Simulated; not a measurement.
# How long does HSE06 take for CuTe2I?

The system is a crystal of composition CuTe2I. A run at the HSE06 level (16 atoms, 2×4×2 k mesh) took 6.1 min, on 6 threads of an AMD EPYC 9R45 (Zen 5). Every run below took under ten minutes.

Cell: 16 atoms, space group P2_1/c, edges of 8.638, 5.191 and 13.181 Å, angles of 90°, 115.5° and 90°, 33.35 Å³ per atom. Single points with forces, stress, DOS, Bader charges, populations and fields on a grid, computed with an electronic-structure code. Settings: no spin polarisation. Each one ran with 6 threads of an AMD EPYC 9R45 (Zen 5).

| Method | Basis | k mesh | Gap (eV) | Pressure (GPa) | Largest force (eV/Å) | Wall time | Notes |
| --- | --- | --- | --- | --- | --- | --- | --- |
| r²SCAN | PAW (an earlier set), 500 eV | 4×6×4 | 0.95 | 0.0 | 0.008 | 92 s | also bands on a path |
| HSE06 | PAW (an earlier set), 420 eV | 2×4×2 | 1.60 | 0.0 | 0.424 | 6.1 min | also bands on a path |
| PBE0 | PAW (an earlier set), 420 eV | 2×4×2 | 2.26 | −0.1 | 0.455 | 3.5 min |  |

No ratio to r²SCAN is drawn for HSE06 or PBE0, since the runs differ in settings.

Starting cell: 16 atoms, space group P2_1/c, edges of 8.665, 4.914 and 12.940 Å, angles of 90°, 115.9° and 90°, 30.99 Å³ per atom. Relaxation of cell and atoms, run with an electronic-structure code. Settings: plane waves to 500 eV with PAW (an earlier set); a 4×6×2 k mesh; no spin polarisation. r²SCAN took 2.7 min on 6 threads of an AMD EPYC 9R45 (Zen 5). Result: relaxed volume 33.35 Å³/atom, gap 0.95 eV.

The HSE06 run was launched with `dft run input.yaml --threads 6 --pin off --max-ram 14336MiB --backend cpu --events-out ev --progress --plain --runs-dir out`.

Times are wall-clock times, each measured once on a shared host, where other jobs can slow it. The times of the program are those of a development build of December 2026. Gaps are read on the k mesh, which can miss the band edges. The results hold for the settings shown, and need not be converged.
